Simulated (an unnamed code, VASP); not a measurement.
# WF3: results and run times by method

The system is a crystal of composition WF3. A run at the r²SCAN level (8 atoms, 6×6×6 k mesh) needed 12 min in VASP, with 1 MPI rank on an AMD EPYC (Zen 5).

Starting cell: 8 atoms, space group R-3c, edges of 5.467 Å, angles of 54.4°, 12.56 Å³ per atom. Relaxation of cell and atoms, computed with the unnamed code. Settings: plane waves to 420 eV with PAW; a 4×4×4 k mesh; no spin polarisation; PBE. Result: relaxed volume 16.10 Å³/atom, no gap.

Another cell: 8 atoms, space group R-3c, edges of 5.493, 5.493 and 5.585 Å, angles of 60.5°, 119.5° and 120°, 15.02 Å³ per atom. Single point with forces, stress and fields on a grid, computed with VASP 6.6.1. Settings: plane waves to 660 eV with PAW (F, W_sv); a 6×6×6 k mesh; no spin polarisation. r²SCAN took 12 min with 1 MPI rank on an AMD EPYC (Zen 5). Result: no gap, pressure 9.8 GPa, largest force 0.263 eV/Å.

The time of r²SCAN includes a first step with PBE, which took 2.4 min.

Each step of the r²SCAN run was launched with `mpirun -np 1 vasp_std > vasp.out`.

Each time is the wall time of a single run on a host shared with other jobs, which makes it rough. The unnamed code was a development build of December 2026. The results hold for the settings shown, and need not be converged.
